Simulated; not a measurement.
# The cost of calculations on C6H7NS

C6H7NS (SMILES CC=C(C#N)C(C)=S) has 15 atoms, and is taken here as neutral and with spin multiplicity 1. A run at the CCSD(T)/def2-SVP level (151 basis functions) took 1.9 min, on 2 threads of an Intel Xeon at 2.5 GHz (Skylake/Cascade Lake). Every run below took under five minutes.

Neighbour distances: C–S 1.64 Å, C–N 1.17 Å, C–C 1.36 to 1.50 Å, C–H 1.10 Å. Single points, run with an electronic-structure code. Each run used 2 threads of an Intel Xeon at 2.5 GHz (Skylake/Cascade Lake).

| Method | Basis | Energy (hartree) | Correlation energy (hartree) | HOMO–LUMO gap (eV) | Dipole (D) | Wall time | Notes |
| --- | --- | --- | --- | --- | --- | --- | --- |
| PBE0 | def2-SVPD (223 functions) | −684.94871 | – | 3.71 | 2.19 | 24 s | also forces |
| MP2 | def2-TZVPP (357 functions) | −684.66524 | −1.32818 | – | – | 61 s | 12 frozen orbitals |
| CCSD(T) | def2-SVP (151 functions) | −684.07396 | −1.19247 | – | – | 1.9 min | 12 frozen orbitals |

No ratio to PBE0/def2-SVPD is drawn for MP2/def2-TZVPP or CCSD(T)/def2-SVP, since the runs differ in settings.

Another geometry was used too. Neighbour distances: C–S 1.64 Å, C–N 1.14 Å, C–C 1.35 to 1.49 Å, C–H 1.08 to 1.09 Å. Single point, computed with an electronic-structure code. Settings: def2-SVP (151 functions); no search from other starts. r²SCAN-D4 took 11 s on 2 threads of an Intel Xeon at 2.5 GHz (Skylake/Cascade Lake). Result: energy −685.21343 hartree, HOMO–LUMO gap 1.82 eV.

The CCSD(T)/def2-SVP run was launched with `dft run input.yaml --threads 2 --pin off --max-ram 5220MiB --events-out events.jsonl --progress --plain --runs-dir runs`.

Each time is the wall time of a single run on a host shared with other jobs, which makes it rough. The program was a development build of December 2026, and later builds may differ in speed. Unless noted, its times include a search for a lower state from other starts. The results hold for the settings shown, and need not be converged.
